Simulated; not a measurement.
# BSiH3OCl2: results and run times by method

BSiH3OCl2 has 8 atoms, and is taken here with a charge of +1 and with spin multiplicity 2. A run at the revPBE0-D4/def2-TZVP level (191 basis functions) took 75 s, on 4 threads of an Arm Neoverse V2. Every run below took under five minutes.

Neighbour distances: Si–O 1.67 Å, B–Cl 1.75 to 1.76 Å, B–O 1.33 Å, Si–H 1.48 Å. Single point with forces, run with an electronic-structure code. Settings: def2-TZVP (191 functions); unrestricted. revPBE0-D4 took 75 s on 4 threads of an Arm Neoverse V2. Result: energy −1311.37560 hartree.

Another geometry was used too. Neighbour distances: Si–O 1.55 Å, B–Cl 1.73 to 1.76 Å, B–O 1.34 Å, Si–H 1.39 to 1.63 Å. The geometry need not be a minimum. Single point with forces, computed with an electronic-structure code. Settings: def2-SVP (97 functions); unrestricted; no search from other starts. r²SCAN0 took 5.5 s on 4 threads of an Arm Neoverse V2. Result: energy −1310.88687 hartree.

The revPBE0-D4/def2-TZVP run was launched with `dft run in.yaml --threads 4 --pin off --events-out ev --progress --plain --max-ram 10444MiB`.

Times are wall-clock times, each measured once on a host shared with other jobs, which makes it rough. The program was a development build of December 2026, and later builds may differ in speed. Unless noted, its times include a search for a lower state from other starts. Results belong to these settings; their convergence is not shown here.
